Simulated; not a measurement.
# Ge10Si10 at 2 levels of theory: results, times and hardware

The system is a slab of composition Ge10Si10. A run at the HSE06 level (20 atoms, 4×3×1 k mesh) finished in 26 s, on one NVIDIA GB300 GPU and 8 threads of an Arm Neoverse V2.

Cell: 20 atoms, edges of 3.917, 5.540 and 30.627 Å, angles of 90°. Single point with forces, populations and analysis of states, computed with an electronic-structure code. Settings: plane waves to 420 eV with PAW; a 4×3×1 k mesh; no spin polarisation. HSE06 took 26 s on one NVIDIA GB300 GPU and 8 threads of an Arm Neoverse V2. Result: no gap, largest force 0.192 eV/Å.

Starting cell: 20 atoms, edges of 3.917, 5.540 and 30.627 Å, angles of 90°. Its atoms' positions may differ from those above. Relaxation of the atoms, computed with an electronic-structure code. Further output: populations. Settings: plane waves to 420 eV with PAW; a 6×4×1 k mesh; no spin polarisation. PBEsol took 16 s on one NVIDIA GB300 GPU and 8 threads of an Arm Neoverse V2. Result: no gap.

The HSE06 run was launched with `dft run in.yaml --threads 8 --pin off --max-ram 118750MiB --runs-dir r --events-out ev --progress --plain --backend cuda --devices 0,`.

Each time is the wall time of a single run on a host shared with other jobs, which makes it rough. Other jobs may have used the GPU too. The program was a development build of December 2026, and later builds may differ in speed. The results hold for the settings shown, and need not be converged.
